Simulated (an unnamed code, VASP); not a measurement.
# Timings for CaAsH5O6: PBE and r²SCAN

The system is a periodic cell of composition CaAsH5O6. A run at the r²SCAN level (26 atoms, 5×5×5 k mesh) took 6.7 min in the unnamed code, on 1 thread of an Arm Neoverse V1.

Cell: 26 atoms, space group Cc, edges of 8.416, 8.416 and 6.068 Å, angles of 101.8°, 101.8° and 133°, 10.36 Å³ per atom. Single points with forces, stress, populations and field gradients, computed with the unnamed code. Settings: a 5×5×5 k mesh; no spin polarisation. Each run used 1 thread of an Arm Neoverse V1.

| Method | Basis | Gap (eV) | Pressure (GPa) | Largest force (eV/Å) | Wall time | Notes |
| --- | --- | --- | --- | --- | --- | --- |
| PBE | PAW, 420 eV | 4.07 | −0.9 | 0.407 | 3.0 min |  |
| r²SCAN | PAW, 500 eV | 4.67 | −5.3 | 1.129 | 6.7 min | also fields on a grid |

No ratio is drawn from the two times, since the runs differ in settings.

The cell is the same as above. Single point with forces, stress and field gradients, computed with VASP 6.6.1. Settings: plane waves to 580 eV with PAW (As, Ca_sv, H, O); a 5×5×5 k mesh; no spin polarisation. r²SCAN result: gap 4.64 eV, pressure −4.6 GPa, largest force 0.782 eV/Å.

The forces show that the atoms are well away from equilibrium.

The r²SCAN (unnamed code) run was launched with `dft run input.yaml --threads 1 --pin off --max-ram 2560MiB --backend cpu --events-out ev --progress --plain --runs-dir out`.

Times are wall-clock times, each measured once on a shared host, where other jobs can slow it. The unnamed code was a development build of December 2026, and later builds may differ in speed. Gaps are read on the k mesh, which can miss the band edges. The results hold for the settings shown, and need not be converged.
